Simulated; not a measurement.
What PBE and RPA@PBE cost for Mn2S

Mn2S has 3 atoms, and is taken here with a charge of +1 and with spin multiplicity 4, which need not be its ground state. A run at the RPA@PBE/def2-TZVP level (127 basis functions) took 14 s, on 4 threads of an Arm Neoverse V2, building on an earlier run.

Neighbour distances: Mn–Mn 2.41 Å, Mn–S 2.06 to 2.31 Å. Single points, run with an electronic-structure code. Settings: def2-TZVP (127 functions); unrestricted; no search from other starts; started from an earlier run. Each one ran with 4 threads of an Arm Neoverse V2.

Method      Energy (hartree)  Correlation energy (hartree)  Wall time  Notes
LDA         −2693.89116       –                             2.4 s
PBE-D4      −2699.33983       –                             15 s
r²SCAN-D4   −2699.89974       –                             27 s
LC-ωPBE     −2699.43176       –                             8.5 s
r²SCAN0-D4  −2699.82347       –                             17 s
ωB97X-V     −2699.57658       –                             16 s
B2PLYP      −2699.40877       –                             9.0 s      15 frozen orbitals
RPA@PBE     −2698.24347       −1.59048                      14 s       15 frozen orbitals

No ratio to PBE-D4 is drawn for the higher levels, because of a start from an earlier run. ⟨S²⟩ of the unrestricted determinant reaches 7.34, against 3.75 for a pure spin state.

The RPA@PBE run was launched with:
    dft run in.yaml --threads 4 --pin off --events-out ev --progress --plain --max-ram 3916MiB

Each time is the wall time of a single run on a shared host, where other jobs can slow it. The program was a development build of December 2026, and later builds may differ in speed. Results belong to these settings; their convergence is not shown here.
